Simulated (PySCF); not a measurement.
# C3H8O2Si2: results and run times by method

C3H8O2Si2 (SMILES O=C(C=C[SiH3])O[SiH3]) has 15 atoms, and is taken here as neutral and with spin multiplicity 1. A TDDFT calculation at the B3LYP/def2-SVPD level (218 basis functions) needed 82 s in PySCF, on 1 thread of an Arm Neoverse N1.

Neighbour distances include: Si–O 1.66 Å, Si–C 1.88 Å, C–O 1.21 to 1.33 Å, C–C 1.33 to 1.47 Å. TDDFT calculation with polarisability and fields on a grid, run with PySCF 2.14.0 (with in-house routines). Settings: def2-SVPD (218 functions); density fitting. B3LYP (8 singlets and 3 triplets) took 82 s on 1 thread of an Arm Neoverse N1. Result: lowest singlet excitation 4.56 eV, HOMO–LUMO gap 5.96 eV.

The geometry is the same as above. NMR calculation with field gradients, computed with PySCF 2.14.0 (with in-house routines). Settings: pcSseg-1 (173 functions); density fitting. PBE0 took 43 s on 1 thread of an Arm Neoverse N1. Result: mean C shielding 29.9 ppm, mean H shielding 26.46 ppm, HOMO–LUMO gap 6.47 eV.

Times are wall-clock times, each measured once on a host shared with other jobs, which makes it rough. Results belong to these settings; their convergence is not shown here.
